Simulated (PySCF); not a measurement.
# Timings for C5H7FO: revPBE and PBE0

C5H7FO (SMILES OC1CC=C(F)C1) has 14 atoms, and is taken here as neutral and with spin multiplicity 1. An NMR calculation at the PBE0/pcSseg-1 level (154 basis functions) took 33 s in PySCF, on 1 thread of an Intel Xeon Platinum 8259CL (Cascade Lake).

Neighbour distances include: C–F 1.34 Å, C–O 1.40 Å, C–C 1.32 to 1.55 Å, O–H 0.96 Å. NMR calculations, computed with PySCF 2.14.0 (with in-house routines). Settings: density fitting. Hardware for each run: 1 thread of an Intel Xeon Platinum 8259CL (Cascade Lake).

| Method | Basis | Mean C shielding (ppm) | Mean H shielding (ppm) | HOMO–LUMO gap (eV) | Wall time | Notes |
| --- | --- | --- | --- | --- | --- | --- |
| revPBE | 6-31++G** (168 functions) | 112.6 | 28.82 | 5.20 | 62 s |  |
| PBE0 | pcSseg-1 (154 functions) | 99.4 | 28.68 | 7.76 | 33 s | also field gradients and fields on a grid |

No ratio is drawn from the two times, since the runs differ in settings.

Times are wall-clock times, each measured once on a host shared with other jobs, which makes it rough. The results hold for the settings shown, and need not be converged.
